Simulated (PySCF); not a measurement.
# C5H3F3S2: results and run times by method

C5H3F3S2 (SMILES FC(F)(F)Sc1ccsc1) has 13 atoms, and is taken here as neutral and with spin multiplicity 1. An NMR calculation at the B3LYP/pcSseg-1 level (199 basis functions) took 25 s in PySCF, on 1 thread of an Arm Neoverse V2. Every run below took under a minute.

Neighbour distances: C–S 1.71 to 1.83 Å, C–F 1.33 to 1.34 Å, C–C 1.35 to 1.42 Å, C–H 1.07 Å. NMR calculations, run with PySCF 2.14.0 (with in-house routines). Settings: density fitting.

| Method | Basis | Mean C shielding (ppm) | Mean H shielding (ppm) | HOMO–LUMO gap (eV) | Wall time | Hardware | Notes |
| --- | --- | --- | --- | --- | --- | --- | --- |
| KT2 | 6-31G* (154 functions) | 76.4 | 25.35 | 4.50 | 35 s | 1 thread, Arm Neoverse V2 | also fields on a grid |
| B3LYP | pcSseg-1 (199 functions) | 42.6 | 24.41 | 5.99 | 25 s | 1 thread, Arm Neoverse V2 |  |
| PBE0 | pcSseg-1 (199 functions) | 49.2 | 24.17 | 6.41 | 28 s | 1 thread, Arm Neoverse V1 |  |

No ratio to KT2/6-31G* is drawn for B3LYP/pcSseg-1 or PBE0/pcSseg-1, since the runs differ in hardware or settings.

Times are wall-clock times, each measured once on a shared host, where other jobs can slow it. The results hold for the settings shown, and need not be converged.
